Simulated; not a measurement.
# What PBE and r²SCAN cost for Li2ZnSi

The system is a crystal of composition Li2ZnSi. A relaxation of cell and atoms at the r²SCAN level (8 atoms, 6×6×2 k mesh) needed 91 s, on 1 thread of a virtual AMD Turin (Zen 5). Every run below took under five minutes.

Starting cell: 8 atoms, space group P6_3/mmc, edges of 3.138, 3.138 and 14.043 Å, angles of 90°, 90° and 120°, 14.97 Å³ per atom. Relaxations of cell and atoms, run with an electronic-structure code. Settings: a 6×6×2 k mesh; no spin polarisation.
- PBE (plane waves to 420 eV with PAW): 48 s on 1 thread of an Arm Neoverse V1; relaxed volume 14.62 Å³/atom, no gap
- r²SCAN (plane waves to 500 eV with PAW): 91 s on 1 thread of a virtual AMD Turin (Zen 5); relaxed volume 14.21 Å³/atom, no gap

No ratio is drawn from the two times, since the runs differ in hardware and settings.

The r²SCAN run was launched with `dft run input.yaml --threads 1 --pin off --max-ram 3072MiB --backend cpu --events-out ev --progress --plain --runs-dir out`.

Each time is the wall time of a single run on a shared host, where other jobs can slow it. The program was a development build of December 2026, and later builds may differ in speed. The results hold for the settings shown, and need not be converged.
